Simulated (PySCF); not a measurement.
# C12H14N4O: results and run times by method

C12H14N4O (SMILES Cc1cc(CC(=O)Nc2ccccc2N)n[nH]1) has 31 atoms, and is taken here as neutral and with spin multiplicity 1. An NMR calculation at the B3LYP/pcSseg-1 level (359 basis functions) needed 7.4 min in PySCF, on 1 thread of an Intel Xeon Platinum 8259CL (Cascade Lake).

Neighbour distances include: C–O 1.22 Å, N–N 1.34 Å, C–N 1.33 to 1.41 Å, C–C 1.38 to 1.53 Å. NMR calculations, computed with PySCF 2.14.0 (with in-house routines). Settings: pcSseg-1 (359 functions); density fitting. Each run used 1 thread of an Intel Xeon Platinum 8259CL (Cascade Lake).
- PBE: 12 min; mean C shielding 68.0 ppm, mean H shielding 26.13 ppm, HOMO–LUMO gap 3.28 eV
- B3LYP: 7.4 min; mean C shielding 64.0 ppm, mean H shielding 26.30 ppm, HOMO–LUMO gap 4.77 eV
- PBE0: 6.8 min; mean C shielding 69.8 ppm, mean H shielding 26.12 ppm, HOMO–LUMO gap 5.18 eV

No ratio to PBE is drawn for B3LYP or PBE0, because of possibly different loads on the hosts. A busy host probably lengthened the runs of PBE, B3LYP and PBE0.

Times are wall-clock times, each measured once on a host shared with other jobs, which makes it rough. The results hold for the settings shown, and need not be converged.
